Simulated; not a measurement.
Timings for PbO2: PBE, CCSD(T) and more

PbO2 has 3 atoms, and is taken here as neutral and with spin multiplicity 1. A run at the CCSD(T)/def2-TZVPP level (112 basis functions) finished in 3.2 s, on 4 threads of an Arm Neoverse V1, building on an earlier run. Every run below took under ten seconds.

Neighbour distances: Pb–O 1.88 Å. Single points, computed with an electronic-structure code. Settings: no search from other starts; core potential; started from an earlier run. Hardware for each run: 4 threads of an Arm Neoverse V1.

Method        Basis                       Energy (hartree)  Correlation energy (hartree)  HOMO–LUMO gap (eV)  Wall time  Notes
PBE-D4        def2-TZVP (112 functions)   −343.18096        –                             2.82                0.65 s     also forces
r²SCAN-D4     def2-TZVP (112 functions)   −343.30212        –                             3.29                1.1 s
CAM-B3LYP-D4  def2-TZVP (112 functions)   −343.19107        –                             7.76                0.85 s
PBE0-D4       def2-TZVP (112 functions)   −343.11313        –                             5.36                0.65 s
PBE-QIDH      def2-TZVP (112 functions)   −342.86294        –                             –                   1.4 s      6 frozen orbitals
CCSD(T)       def2-TZVPP (112 functions)  −342.35992        −0.89825                      –                   3.2 s      6 frozen orbitals

No ratio to PBE-D4/def2-TZVP is drawn for the higher levels, since the runs differ in settings.

The CCSD(T)/def2-TZVPP run was launched with:
    dft run in.yaml --threads 4 --pin off --events-out ev --progress --plain --max-ram 3916MiB

Each time is the wall time of a single run on a host shared with other jobs, which makes it rough. The times of the program are those of a development build of December 2026. Results belong to these settings; their convergence is not shown here.
